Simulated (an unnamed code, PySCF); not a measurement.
# What r²SCAN and CCSD(T) cost for C5H8P2Si

C5H8P2Si (SMILES Cc1ccpc([SiH3])p1) has 16 atoms, and is taken here as neutral and with spin multiplicity 1. A run at the CCSD(T)/def2-SVP level (164 basis functions) took 45 s in the unnamed code, on 4 threads of an Arm Neoverse V1.

Neighbour distances include: C–P 1.74 to 1.76 Å, Si–C 1.90 Å, C–C 1.39 to 1.51 Å, Si–H 1.49 Å. Single points, computed with the unnamed code. Hardware for each run: 4 threads of an Arm Neoverse V1.

| Method | Basis | Energy (hartree) | Correlation energy (hartree) | Wall time | Notes |
| --- | --- | --- | --- | --- | --- |
| MP2 | def2-TZVPP (393 functions) | −1165.70291 | −1.23185 | 20 s | 20 frozen orbitals |
| CCSD(T) | def2-SVP (164 functions) | −1165.04017 | −1.11789 | 45 s | 20 frozen orbitals |

No ratio is drawn from the two times, since the runs differ in settings.

Another geometry was used too. Neighbour distances include: C–P 1.73 to 1.75 Å, Si–C 1.90 Å, C–C 1.38 to 1.50 Å, Si–H 1.46 to 1.47 Å. NMR calculation with field gradients, run with PySCF 2.14.0 (with in-house routines). Settings: pcSseg-1 (197 functions); density fitting; PBE0. Result: mean C shielding 44.4 ppm, mean H shielding 26.48 ppm, HOMO–LUMO gap 5.10 eV.

Neighbour distances include: C–P 1.73 to 1.75 Å, Si–C 1.90 Å, C–C 1.38 to 1.50 Å, Si–H 1.46 to 1.47 Å. Single point, computed with the unnamed code. Settings: def2-SVP (164 functions); no search from other starts. r²SCAN-D4 took 2.7 s on 4 threads of an Arm Neoverse V1. Result: energy −1166.88495 hartree.

The CCSD(T)/def2-SVP run was launched with `dft run input.yaml --threads 4 --pin off --max-ram 7830MiB --events-out events.jsonl --progress --plain --runs-dir runs`.

Each time is the wall time of a single run on a shared host, where other jobs can slow it. The times of the unnamed code are those of a development build of December 2026. Unless noted, its times include a search for a lower state from other starts. Results belong to these settings; their convergence is not shown here.
